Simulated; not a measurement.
NiSi95C96: results and run times by method

The system is a supercell of composition NiSi95C96. A run at the HSE06 level (192 atoms, 1×1×1 shifted k mesh) finished in 1.7 min, on one NVIDIA GB200 GPU and 8 threads of an Arm Neoverse V2.

Cell: 192 atoms, edges of 12.312, 15.994 and 10.076 Å, angles of 90°, 10.33 Å³ per atom. Single point with forces, populations and analysis of states, computed with an electronic-structure code. Settings: plane waves to 420 eV with PAW; a 1×1×1 shifted k mesh; no spin polarisation; symmetry off. HSE06 took 1.7 min on one NVIDIA GB200 GPU and 8 threads of an Arm Neoverse V2. Result: gap 1.23 eV, largest force 0.160 eV/Å.

Starting cell: 192 atoms, edges of 12.312, 15.994 and 10.076 Å, angles of 90°, 10.33 Å³ per atom. Its atoms' positions may differ from those above. Relaxation of the atoms, computed with an electronic-structure code. Further output: populations. Settings: plane waves to 420 eV with PAW; a 1×1×1 shifted k mesh; no spin polarisation; symmetry off. PBEsol took 12 s on one NVIDIA GB200 GPU and 8 threads of an Arm Neoverse V2. Result: gap 0.11 eV.

The HSE06 run was launched with:
    dft run in.yaml --threads 8 --pin off --max-ram 118750MiB --runs-dir r --events-out ev --progress --plain --backend cuda --devices 0, --max-vram 170GiB

Times are wall-clock times, each measured once on a shared host, where other jobs can slow it. Other jobs may have used the GPU too. The times of the program are those of a development build of December 2026. Gaps lie between the cell's highest filled and lowest empty level on the k mesh. Results belong to these settings; their convergence is not shown here.
